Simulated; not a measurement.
The cost of calculations on C2H4FNO2Si

C2H4FNO2Si (SMILES CO[SiH](F)N=C=O) has 11 atoms, and is taken here as neutral and with spin multiplicity 1. A run at the CCSD(T)/def2-TZVPP level (284 basis functions) finished in 12 s, on one NVIDIA H100 GPU and 2 threads of an AMD EPYC 7R13 (Zen 3). Every run below took under a minute.

Neighbour distances include: Si–F 1.59 Å, Si–O 1.61 Å, Si–N 1.70 Å, C–O 1.16 to 1.41 Å. Single points, run with an electronic-structure code. Each run used one NVIDIA H100 GPU and 2 threads of an AMD EPYC 7R13 (Zen 3).

Method     Basis                       Energy (hartree)  Correlation energy (hartree)  HOMO–LUMO gap (eV)  Dipole (D)  Wall time  Notes
LDA        def2-TZVPP (284 functions)  −669.47489        –                             6.60                –           13 s
BLYP-D4    def2-TZVPP (284 functions)  −673.44012        –                             6.76                –           11 s
B97M-V     def2-TZVPP (284 functions)  −673.32979        –                             7.58                –           12 s
r²SCAN-D4  def2-TZVPP (284 functions)  −673.28187        –                             7.42                1.73        7.5 s      also forces
HSE06-D4   def2-TZVPP (284 functions)  −672.93761        –                             8.53                –           7.0 s
PBE0-D4    def2-TZVPP (284 functions)  −672.96197        –                             9.31                –           27 s
ωB97X-V    def2-TZVPP (284 functions)  −673.31714        –                             13.93               –           11 s
B2PLYP     def2-TZVPP (284 functions)  −673.12217        –                             –                   –           33 s       11 frozen orbitals
MP2        def2-QZVPP (532 functions)  −672.42893        −1.43615                      –                   –           7.0 s      11 frozen orbitals
RPA@PBE    def2-TZVPP (284 functions)  −672.93611        −2.05891                      –                   –           4.0 s      11 frozen orbitals
CCSD(T)    def2-TZVPP (284 functions)  −672.36690        −1.40147                      –                   –           12 s       11 frozen orbitals

No ratio to LDA/def2-TZVPP is drawn for the higher levels, because of different settings or a GPU on a shared host.

The CCSD(T)/def2-TZVPP run was launched with:
    dft run in.yaml --threads 2 --pin off --events-out ev --progress --plain --max-ram 32768MiB --backend cuda --devices 0, --max-vram 18GiB

Times are wall-clock times, each measured once on a host shared with other jobs, which makes it rough. Other jobs may have used the GPU too. The program was a development build of December 2026, and later builds may differ in speed. Unless noted, its times include a search for a lower state from other starts. Results belong to these settings; their convergence is not shown here.
